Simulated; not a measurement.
# C4H12BFO at 3 levels of theory: results, times and hardware

C4H12BFO (SMILES CC[BH-](F)[O+](C)C) has 19 atoms, and is taken here as neutral and with spin multiplicity 1. A run at the CCSD(T)/def2-SVP level (158 basis functions) finished in 46 s, on 4 threads of an Arm Neoverse V2. Every run below took under a minute.

Neighbour distances include: C–O 1.43 Å, B–F 1.39 Å, B–O 1.74 Å, C–C 1.53 Å. Single points, computed with an electronic-structure code. Each one ran with 4 threads of an Arm Neoverse V2.

| Method | Basis | Energy (hartree) | Correlation energy (hartree) | Wall time | Notes |
| --- | --- | --- | --- | --- | --- |
| MP2 | def2-TZVPP (385 functions) | −358.94629 | −1.32088 | 9.6 s | 7 frozen orbitals |
| CCSD(T) | def2-SVP (158 functions) | −358.37350 | −1.16030 | 46 s | 7 frozen orbitals |

No ratio is drawn from the two times, since the runs differ in settings.

Another geometry was used too. Neighbour distances include: C–O 1.42 Å, B–F 1.38 Å, B–O 1.74 Å, C–C 1.53 Å. Single point, computed with an electronic-structure code. Settings: def2-SVP (158 functions); no search from other starts. r²SCAN-D4 took 1.9 s on 4 threads of an Arm Neoverse V2. Result: energy −359.13353 hartree.

The CCSD(T)/def2-SVP run was launched with `dft run input.yaml --threads 4 --pin off --max-ram 7830MiB --events-out events.jsonl --progress --plain --runs-dir runs`.

Each time is the wall time of a single run on a host shared with other jobs, which makes it rough. The program was a development build of December 2026, and later builds may differ in speed. Unless noted, its times include a search for a lower state from other starts. Results belong to these settings; their convergence is not shown here.
